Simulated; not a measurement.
# What r²SCAN and CCSD(T) cost for GePHO

GePHO (SMILES [OH+]1[P]=[Ge-]1) has 4 atoms, and is taken here as neutral and with spin multiplicity 1. A run at the CCSD(T)/def2-TZVPP level (135 basis functions) finished in 31 s, on 1 thread of an Arm Neoverse V1.

Neighbour distances: Ge–P 2.17 Å, Ge–O 2.13 Å, P–O 1.84 Å, O–H 0.97 Å. Single points, computed with an electronic-structure code. Each run used 1 thread of an Arm Neoverse V1.

| Method | Basis | Energy (hartree) | Correlation energy (hartree) | HOMO–LUMO gap (eV) | Dipole (D) | Wall time | Notes |
| --- | --- | --- | --- | --- | --- | --- | --- |
| PBE0 | def2-TZVPD (146 functions) | −2493.72876 | – | 4.04 | 1.62 | 5.7 s | also forces |
| CCSD(T) | def2-TZVPP (135 functions) | −2492.21285 | −0.65920 | – | – | 31 s | 15 frozen orbitals |

No ratio is drawn from the two times, since the runs differ in settings.

Another geometry was used too. Neighbour distances: Ge–P 2.17 Å, Ge–O 2.18 Å, P–O 1.84 Å, O–H 0.96 Å. Single point, run with an electronic-structure code. Settings: def2-SVP (69 functions); no search from other starts. r²SCAN-D4 took 1.6 s on 1 thread of an Arm Neoverse V1. Result: energy −2493.65457 hartree.

The CCSD(T)/def2-TZVPP run was launched with `dft run input.yaml --threads 1 --pin off --max-ram 2610MiB --events-out events.jsonl --progress --plain --runs-dir runs`.

Times are wall-clock times, each measured once on a shared host, where other jobs can slow it. The program was a development build of December 2026, and later builds may differ in speed. Unless noted, its times include a search for a lower state from other starts. Results belong to these settings; their convergence is not shown here.
